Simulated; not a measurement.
# Timings for BHBrCl3: revPBE and CAM-B3LYP

BHBrCl3 has 6 atoms, and is taken here as neutral and with spin multiplicity 1. A geometry optimisation at the CAM-B3LYP-D4/def2-SVP level (105 basis functions) needed 22 s, on 4 threads of an Arm Neoverse N1. Every run below took under a minute.

Neighbour distances at the start: B–Br 2.00 Å, B–Cl 1.73 Å, Cl–H 1.31 Å. No bond of normal length joins BBrCl2 and HCl, which come within 2.81 Å. Geometry optimisation, run with an electronic-structure code. Settings: def2-SVP (105 functions). CAM-B3LYP-D4 took 22 s on 4 threads of an Arm Neoverse N1. Result: energy −3979.71256 hartree, dipole 0.92 D.

Neighbour distances at the start: B–Br 2.01 Å, B–Cl 1.75 Å, Cl–H 1.34 Å. No bond of normal length joins BBrCl2 and HCl, which come within 2.75 Å. Geometry optimisation, run with an electronic-structure code. Settings: def2-SVP (105 functions). revPBE-D4 took 24 s on 2 threads of an Arm Neoverse N1. Result: energy −3979.10061 hartree, dipole 1.02 D.

The CAM-B3LYP-D4 run was launched with `dft run input.yaml --threads 4 --pin off --max-ram 5120MiB --backend cpu --events-out ev --progress --plain --runs-dir out`.

Each time is the wall time of a single run on a host shared with other jobs, which makes it rough. The times of the program are those of a development build of December 2026. Unless noted, its times include a search for a lower state from other starts. The results hold for the settings shown, and need not be converged.
